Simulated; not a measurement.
# How long does RPA@PBE take for C10H18CoO6?

C10H18CoO6 has 35 atoms, and is taken here as neutral and with spin multiplicity 2. A run at the RPA@PBE/def2-SVP level (345 basis functions) took 7.5 s, on one NVIDIA H100 GPU and 2 threads of an AMD EPYC 7R13 (Zen 3), building on an earlier run. Every run below took under a minute.

Neighbour distances include: Co–O 1.89 to 2.28 Å, C–O 1.28 Å, C–C 1.41 to 1.51 Å, O–H 0.97 Å. Single points, run with an electronic-structure code. Settings: unrestricted; no search from other starts. Each one ran with one NVIDIA H100 GPU and 2 threads of an AMD EPYC 7R13 (Zen 3).

| Method | Basis | Energy (hartree) | Correlation energy (hartree) | Wall time | Notes |
| --- | --- | --- | --- | --- | --- |
| PBE-D4 | def2-TZVP (649 functions) | −2225.32863 | – | 6.5 s | density fitting; started from an earlier run |
| revPBE-D4 | def2-TZVP (649 functions) | −2226.25583 | – | 6.5 s | density fitting; started from an earlier run |
| r²SCAN-D4 | def2-TZVP (649 functions) | −2226.07227 | – | 11 s | density fitting; started from an earlier run |
| HF | 6-31G (207 functions) | −2219.30487 | – | 3.5 s |  |
| CAM-B3LYP-D4 | def2-TZVP (649 functions) | −2226.25424 | – | 13 s | density fitting; started from an earlier run |
| LC-ωPBE | def2-TZVP (649 functions) | −2225.76378 | – | 13 s | density fitting; started from an earlier run |
| PBE0-D4 | def2-TZVP (649 functions) | −2225.34039 | – | 12 s | density fitting; started from an earlier run |
| MP2 | def2-SVP (345 functions) | −2221.83249 | −2.80674 | 7.5 s | 21 frozen orbitals; started from an earlier run |
| RPA@PBE | def2-SVP (345 functions) | −2223.22560 | −4.52335 | 7.5 s | 21 frozen orbitals; started from an earlier run |

No ratio to PBE-D4/def2-TZVP is drawn for the higher levels, because of different settings or a start from an earlier run. ⟨S²⟩ of the unrestricted determinant reaches 1.24, against 0.75 for a pure spin state.

The RPA@PBE/def2-SVP run was launched with `dft run in.yaml --threads 2 --pin off --events-out ev --progress --plain --max-ram 22528MiB --backend cuda --devices 0, --max-vram 18GiB`.

Each time is the wall time of a single run on a shared host, where other jobs can slow it. Other jobs may have used the GPU too. The program was a development build of December 2026, and later builds may differ in speed. Results belong to these settings; their convergence is not shown here.
